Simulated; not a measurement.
# Cu13Cl2 at 3 levels of theory: results, times and hardware

Cu13Cl2 has 15 atoms, and is taken here with a charge of +1 and with spin multiplicity 1. A run at the PBE0-D4/def2-TZVP level (659 basis functions) needed 19 s, on one NVIDIA H100 GPU and 2 threads of an AMD EPYC 7R13 (Zen 3). Every run below took under a minute.

Neighbour distances: Cu–Cu 2.36 to 2.67 Å, Cu–Cl 2.32 to 2.51 Å. Single points, run with an electronic-structure code. Settings: def2-TZVP (659 functions); no search from other starts; density fitting. Each run used one NVIDIA H100 GPU and 2 threads of an AMD EPYC 7R13 (Zen 3).

| Method | Energy (hartree) | HOMO–LUMO gap (eV) | Wall time | Notes |
| --- | --- | --- | --- | --- |
| BLYP-D4 | −22249.05126 | 0.11 | 17 s | started from an earlier run |
| PBE-D4 | −22244.28815 | 0.12 | 14 s | started from an earlier run |
| PBE0-D4 | −22244.19633 | 1.19 | 19 s |  |

No ratio to PBE-D4 is drawn for PBE0-D4, since the runs differ in settings.

The PBE0-D4 run was launched with `dft run in.yaml --threads 2 --pin off --events-out ev --progress --plain --max-ram 32768MiB --backend cuda --devices 0, --max-vram 18GiB`.

Each time is the wall time of a single run on a shared host, where other jobs can slow it. Other jobs may have used the GPU too. The times of the program are those of a development build of December 2026. Results belong to these settings; their convergence is not shown here.
